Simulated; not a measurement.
# CrN3H6 at 8 levels of theory: results, times and hardware

CrN3H6 has 10 atoms, and is taken here as neutral and with spin multiplicity 2. A run at the B2PLYP/def2-TZVP level (174 basis functions) finished in 7.0 s, on 4 threads of an Intel Xeon 6975P-C (Granite Rapids), building on an earlier run. Every run below took under ten seconds.

Neighbour distances: Cr–N 1.82 Å, N–H 1.02 Å. Single points, computed with an electronic-structure code. Settings: unrestricted; no search from other starts; started from an earlier run. Each one ran with 4 threads of an Intel Xeon 6975P-C (Granite Rapids).

| Method | Basis | Energy (hartree) | Wall time | Notes |
| --- | --- | --- | --- | --- |
| BLYP-D4 | def2-TZVP (174 functions) | −1212.45341 | 4.2 s |  |
| PBE-D4 | def2-TZVP (174 functions) | −1212.02287 | 6.0 s |  |
| r²SCAN-D4 | def2-TZVP (174 functions) | −1212.32961 | 9.0 s |  |
| HF | STO-3G (39 functions) | −1197.13462 | 0.25 s |  |
| BHLYP-D4 | def2-TZVP (174 functions) | −1212.27809 | 9.0 s |  |
| CAM-B3LYP-D4 | def2-TZVP (174 functions) | −1212.40651 | 8.5 s |  |
| PBE0-D4 | def2-TZVP (174 functions) | −1212.02199 | 8.0 s |  |
| B2PLYP | def2-TZVP (174 functions) | −1212.08983 | 7.0 s | 8 frozen orbitals |

No ratio to PBE-D4/def2-TZVP is drawn for the higher levels, because of a start from an earlier run. ⟨S²⟩ of the unrestricted determinant reaches 1.76, against 0.75 for a pure spin state.

The B2PLYP/def2-TZVP run was launched with `dft run in.yaml --threads 4 --pin off --events-out ev --progress --plain --max-ram 8704MiB`.

Each time is the wall time of a single run on a shared host, where other jobs can slow it. The times of the program are those of a development build of December 2026. The results hold for the settings shown, and need not be converged.
